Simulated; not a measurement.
# The cost of calculations on C11H24

C11H24 (SMILES CCC(C)CC(C)CC(C)C) has 35 atoms, and is taken here as neutral and with spin multiplicity 3, which need not be its ground state. A run at the PBE0-D4/def2-SVP level (274 basis functions) took 74 s, on 4 threads of an Arm Neoverse V2. Every run below took under five minutes.

Neighbour distances: C–C 1.53 to 1.54 Å, C–H 1.11 to 1.12 Å. Single points, run with an electronic-structure code. Settings: def2-SVP (274 functions); unrestricted; no search from other starts. Hardware for each run: 4 threads of an Arm Neoverse V2.

| Method | Energy (hartree) | Wall time | Notes |
| --- | --- | --- | --- |
| PBE-D4 | −432.44212 | 17 s | started from an earlier run |
| PBE0-D4 | −432.50409 | 74 s |  |

No ratio is drawn from the two times, since the runs differ in settings.

The PBE0-D4 run was launched with `dft run in.yaml --threads 4 --pin off --events-out ev --progress --plain --max-ram 6963MiB`.

Each time is the wall time of a single run on a shared host, where other jobs can slow it. The times of the program are those of a development build of December 2026. Results belong to these settings; their convergence is not shown here.
